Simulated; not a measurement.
# CH2GeOSn at 2 levels of theory: results, times and hardware

CH2GeOSn (SMILES [CH2]1[Ge]2=[Sn]1[O]2) has 6 atoms, and is taken here as neutral and with spin multiplicity 3, which need not be its ground state. A run at the PBE0/def2-TZVPD level (205 basis functions) took 47 s, on 1 thread of an Arm Neoverse V1. Every run below took under a minute.

Neighbour distances include: Sn–Ge 2.96 Å, Sn–O 2.06 Å, Sn–C 2.23 Å, Ge–O 1.81 Å. Single point, computed with an electronic-structure code. Settings: def2-TZVPD (205 functions); unrestricted; core potential. PBE0 took 47 s on 1 thread of an Arm Neoverse V1. Result: energy −2405.45814 hartree.

Another geometry was used too. Neighbour distances include: Sn–Ge 3.06 Å, Sn–O 2.12 Å, Sn–C 2.24 Å, Ge–O 1.78 Å. Single point, run with an electronic-structure code. Settings: def2-SVP (96 functions); unrestricted; no search from other starts; core potential. r²SCAN-D4 took 9.3 s on 1 thread of an Arm Neoverse V1. Result: energy −2405.45824 hartree.

The PBE0/def2-TZVPD run was launched with `dft run input.yaml --threads 1 --pin off --max-ram 2610MiB --events-out events.jsonl --progress --plain --runs-dir runs`.

Each time is the wall time of a single run on a shared host, where other jobs can slow it. The program was a development build of December 2026, and later builds may differ in speed. Unless noted, its times include a search for a lower state from other starts. The results hold for the settings shown, and need not be converged.
